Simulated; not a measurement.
Timings for BPH2OF2: RPBE and PBE-QIDH

BPH2OF2 has 7 atoms, and is taken here with a charge of +1 and with spin multiplicity 2. A run at the PBE-QIDH/def2-TZVPP level (194 basis functions) took 25 s, on 2 threads of an Arm Neoverse V2. Every run below took under a minute.

Neighbour distances: P–O 1.67 Å, B–F 1.32 to 1.33 Å, B–O 1.34 Å, P–H 1.42 Å. Single point with forces, computed with an electronic-structure code. Settings: def2-TZVPP (194 functions); unrestricted. PBE-QIDH (9 frozen orbitals) took 25 s on 2 threads of an Arm Neoverse V2. Result: energy −641.69805 hartree.

Another geometry was used too. Neighbour distances: P–O 1.63 Å, B–F 1.30 to 1.37 Å, B–O 1.28 Å, P–H 1.44 to 1.47 Å. The geometry need not be a minimum. Single point with forces, run with an electronic-structure code. Settings: def2-mTZVPP (128 functions); unrestricted. RPBE took 11 s on 2 threads of an Arm Neoverse V2. Result: energy −642.17007 hartree.

The PBE-QIDH/def2-TZVPP run was launched with:
    dft run in.yaml --threads 2 --pin off --events-out ev --progress --plain --max-ram 4352MiB

Each time is the wall time of a single run on a host shared with other jobs, which makes it rough. The times of the program are those of a development build of December 2026. Unless noted, its times include a search for a lower state from other starts. The results hold for the settings shown, and need not be converged.
